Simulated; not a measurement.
# C2H4ClN: results and run times by method

C2H4ClN (SMILES C#N.CCl) has 8 atoms, and is taken here as neutral and with spin multiplicity 1. A run at the CCSD(T)/def2-TZVPPD level (230 basis functions) finished in 74 s, on 4 threads of an Arm Neoverse V1. Every run below took under five minutes.

Neighbour distances: C–Cl 1.78 Å, C–N 1.15 Å, C–H 1.07 to 1.09 Å. No bond of normal length joins CHN and CH3Cl, which come within 2.64 Å. Single points, run with an electronic-structure code. Each one ran with 4 threads of an Arm Neoverse V1.

| Method | Basis | Energy (hartree) | Correlation energy (hartree) | Wall time | Notes |
| --- | --- | --- | --- | --- | --- |
| PBE-D4 | def2-TZVPPD (230 functions) | −593.24759 | – | 1.6 s |  |
| revPBE-D4 | def2-TZVPPD (230 functions) | −593.49883 | – | 1.6 s |  |
| B97M-V | def2-TZVPPD (230 functions) | −593.47516 | – | 7.0 s |  |
| r²SCAN-D4 | def2-TZVPPD (230 functions) | −593.49117 | – | 3.5 s |  |
| HF | STO-3G (28 functions) | −585.39948 | – | 0.10 s |  |
| B3LYP-D4 | def2-TZVPPD (230 functions) | −593.63398 | – | 2.1 s |  |
| HSE06-D4 | def2-TZVPPD (230 functions) | −593.27488 | – | 2.2 s |  |
| ωB97M-V | def2-TZVPPD (230 functions) | −593.52538 | – | 6.0 s |  |
| B2PLYP | def2-TZVPPD (230 functions) | −593.36731 | – | 4.2 s | 8 frozen orbitals |
| MP2 | def2-QZVPPD (400 functions) | −592.84787 | −0.77362 | 16 s | 8 frozen orbitals |
| CCSD(T) | def2-TZVPPD (230 functions) | −592.84753 | −0.79118 | 74 s | 8 frozen orbitals |

With matching settings and hardware, ωB97M-V/def2-TZVPPD took about 3.6 times as long as PBE-D4/def2-TZVPPD, B2PLYP/def2-TZVPPD about 2.5 times and CCSD(T)/def2-TZVPPD about 45 times. No ratio to PBE-D4/def2-TZVPPD is drawn for MP2/def2-QZVPPD, since the runs differ in settings.

The CCSD(T)/def2-TZVPPD run was launched with `dft run in.yaml --threads 4 --pin off --events-out ev --progress --plain --max-ram 9574MiB`.

Each time is the wall time of a single run on a shared host, where other jobs can slow it. The times of the program are those of a development build of December 2026. Unless noted, its times include a search for a lower state from other starts. The results hold for the settings shown, and need not be converged.
